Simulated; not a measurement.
# The cost of calculations on C3H8BCl2N

C3H8BCl2N (SMILES CCN(C)B(Cl)Cl) has 15 atoms, and is taken here as neutral and with spin multiplicity 3, which need not be its ground state. A run at the B3LYP5/def2-TZVPP level (351 basis functions) took 74 s, on 4 threads of an Arm Neoverse V2. Every run below took under five minutes.

Neighbour distances include: B–Cl 1.77 Å, C–N 1.45 to 1.46 Å, C–C 1.52 Å, B–N 1.39 Å. Single point with forces, run with an electronic-structure code. Settings: def2-TZVPP (351 functions); unrestricted. BLYP took 76 s on 4 threads of an Arm Neoverse V2. Result: energy −1119.05708 hartree, dipole 5.98 D.

Another geometry was used too. Neighbour distances include: B–Cl 1.98 Å, C–N 1.62 to 1.63 Å, C–C 1.70 Å, B–N 1.55 Å. The geometry need not be a minimum. Single point, computed with an electronic-structure code. Settings: def2-TZVPP (351 functions); unrestricted. B3LYP5 took 74 s on 4 threads of an Arm Neoverse V2. Result: energy −1118.82066 hartree.

The B3LYP5 run was launched with `dft run in.yaml --threads 4 --pin off --events-out ev --progress --plain --max-ram 11315MiB`.

Each time is the wall time of a single run on a host shared with other jobs, which makes it rough. The times of the program are those of a development build of December 2026. Unless noted, its times include a search for a lower state from other starts. The results hold for the settings shown, and need not be converged.
